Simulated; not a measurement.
The cost of calculations on C16H10S6

C16H10S6 (SMILES Sc1ccc(-c2ccc(-c3ccc(-c4ccc(S)s4)s3)s2)s1) has 32 atoms, and is taken here as neutral and with spin multiplicity 1. A run at the PBE0-D4/def2-TZVP level (778 basis functions) needed 9.0 s, on one NVIDIA H100 GPU and 2 threads of an AMD EPYC 7R13 (Zen 3), building on an earlier run.

Neighbour distances: C–S 1.75 to 1.76 Å, C–C 1.39 to 1.44 Å, S–H 1.36 to 1.37 Å, C–H 1.10 Å. Single points, run with an electronic-structure code. Settings: def2-TZVP (778 functions); no search from other starts; density fitting; started from an earlier run. Each one ran with one NVIDIA H100 GPU and 2 threads of an AMD EPYC 7R13 (Zen 3).

Method     Energy (hartree)  HOMO–LUMO gap (eV)  Dipole (D)  Wall time  Notes
PBE-D4     −3003.43400       1.70                2.29        8.5 s      also forces
r²SCAN-D4  −3004.67271       1.84                2.34        8.0 s      also forces
PBE0-D4    −3003.64298       3.01                –           9.0 s

No ratio to PBE-D4 is drawn for r²SCAN-D4 or PBE0-D4, because of different settings or a start from an earlier run.

The PBE0-D4 run was launched with:
    dft run in.yaml --threads 2 --pin off --events-out ev --progress --plain --max-ram 32768MiB --backend cuda --devices 0, --max-vram 18GiB

Each time is the wall time of a single run on a host shared with other jobs, which makes it rough. Other jobs may have used the GPU too. The times of the program are those of a development build of December 2026. Results belong to these settings; their convergence is not shown here.
